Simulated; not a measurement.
# How long does r²SCAN take for Si3H3ClF?

Si3H3ClF (SMILES F[Si]([SiH3])=[Si+]Cl) has 8 atoms, and is taken here with a charge of +1 and with spin multiplicity 1. A run at the r²SCAN-D4/def2-SVP level (101 basis functions) needed 1.0 s, on 2 threads of an Intel Xeon 6975P-C (Granite Rapids). Every run below took under ten seconds.

Neighbour distances: Si–Cl 2.01 Å, Si–Si 2.35 to 2.41 Å, Si–F 1.61 Å, Si–H 1.47 Å. Single points, computed with an electronic-structure code. Each run used 2 threads of an Intel Xeon 6975P-C (Granite Rapids).

| Method | Basis | Energy (hartree) | HOMO–LUMO gap (eV) | Wall time | Notes |
| --- | --- | --- | --- | --- | --- |
| r²SCAN-D4 | def2-SVP (101 functions) | −1429.40329 | 1.40 | 1.0 s | no search from other starts |
| HF | STO-3G (44 functions) | −1411.02176 | – | 0.16 s |  |

No ratio is drawn from the two times, since the runs differ in settings.

The r²SCAN-D4/def2-SVP run was launched with `dft run input.yaml --threads 2 --pin off --max-ram 4350MiB --events-out events.jsonl --progress --plain --runs-dir runs`.

Each time is the wall time of a single run on a shared host, where other jobs can slow it. The program was a development build of December 2026, and later builds may differ in speed. Unless noted, its times include a search for a lower state from other starts. The results hold for the settings shown, and need not be converged.
